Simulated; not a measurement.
# CH6AlNS at 2 levels of theory: results, times and hardware

CH6AlNS has 10 atoms, and is taken here as neutral and with spin multiplicity 1. A run at the PBE0-D4/def2-TZVP level took 22 s, on 4 threads of an Intel Xeon at 2.5 GHz. Every run below took under a minute.

Neighbour distances at the start include: Al–S 2.20 Å, Al–N 1.87 Å, Al–C 1.96 Å, S–H 1.37 Å. Geometry optimisation, run with an electronic-structure code. Settings: def2-SVP (94 functions); unrestricted. PBE took 21 s on 2 threads of an Intel Xeon Platinum 8488C (Sapphire Rapids). Result: energy −736.46688 hartree, dipole 2.42 D.

Another geometry was used too. Neighbour distances include: Al–S 2.11 Å, Al–N 1.92 Å, Al–C 1.94 Å, S–H 1.65 Å. The geometry need not be a minimum. Single point with forces, run with an electronic-structure code. Settings: def2-TZVP; no search from other starts. PBE0-D4 took 22 s on 4 threads of an Intel Xeon at 2.5 GHz. Result: energy −736.83830 hartree.

The PBE0-D4/def2-TZVP run was launched with `dft run in.yaml --threads 4 --pin off --events-out ev --progress --plain --max-ram 9574MiB`.

Times are wall-clock times, each measured once on a shared host, where other jobs can slow it. The program was a development build of December 2026, and later builds may differ in speed. Unless noted, its times include a search for a lower state from other starts. The results hold for the settings shown, and need not be converged.
